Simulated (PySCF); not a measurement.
# The cost of calculations on C5H11B

C5H11B (SMILES BCCC(=C)C) has 17 atoms, and is taken here as neutral and with spin multiplicity 1. An NMR calculation at the HSE06/pcSseg-1 level (157 basis functions) finished in 38 s in PySCF, on 1 thread of an Arm Neoverse V1. Every run below took under a minute.

Neighbour distances: C–C 1.32 to 1.54 Å, B–C 1.57 Å, C–H 1.08 to 1.10 Å, B–H 1.17 Å. NMR calculations with field gradients, computed with PySCF 2.14.0 (with in-house routines). Settings: pcSseg-1 (157 functions); density fitting. Each run used 1 thread of an Arm Neoverse V1.
- HSE06 (also a triplet excitation): 38 s; mean C shielding 110.2 ppm, mean H shielding 28.06 ppm, HOMO–LUMO gap 4.90 eV
- PBE0 (also fields on a grid): 24 s; mean C shielding 111.1 ppm, mean H shielding 28.05 ppm, HOMO–LUMO gap 5.68 eV

No cost ratio is given, since the runs differ in settings.

Times are wall-clock times, each measured once on a host shared with other jobs, which makes it rough. The results hold for the settings shown, and need not be converged.
